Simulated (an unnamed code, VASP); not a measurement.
# Na2ZnF4: results and run times by method

The system is a crystal of composition Na2ZnF4. A relaxation of cell and atoms at the r²SCAN+rVV10 level (7 atoms, 4×8×4 k mesh) needed 48 s in the unnamed code, on 4 threads of an Arm Neoverse V2.

Starting cell: 7 atoms, space group Cmmm, edges of 5.669, 3.171 and 5.670 Å, angles of 90°, 108.2° and 90°, 13.83 Å³ per atom. Relaxation of cell and atoms, run with the unnamed code. Settings: plane waves to 500 eV with PAW; a 4×8×4 k mesh; no spin polarisation. r²SCAN+rVV10 took 48 s on 4 threads of an Arm Neoverse V2. Result: relaxed volume 13.31 Å³/atom, gap 5.33 eV.

The cell is the same as at the start above. Single point with forces, stress and fields on a grid, run with VASP 6.6.1. Settings: plane waves to 520 eV with PAW (F, Na_pv, Zn); a 4×6×4 k mesh; no spin polarisation; PBEsol. Result: gap 4.53 eV, pressure 0.2 GPa, largest force 0.061 eV/Å.

The r²SCAN+rVV10 run was launched with `dft run input.yaml --threads 4 --pin off --max-ram 4608MiB --backend cpu --events-out ev --progress --plain --runs-dir out`.

Times are wall-clock times, each measured once on a host shared with other jobs, which makes it rough. The times of the unnamed code are those of a development build of December 2026. Gaps are read on the k mesh, which can miss the band edges. The results hold for the settings shown, and need not be converged.
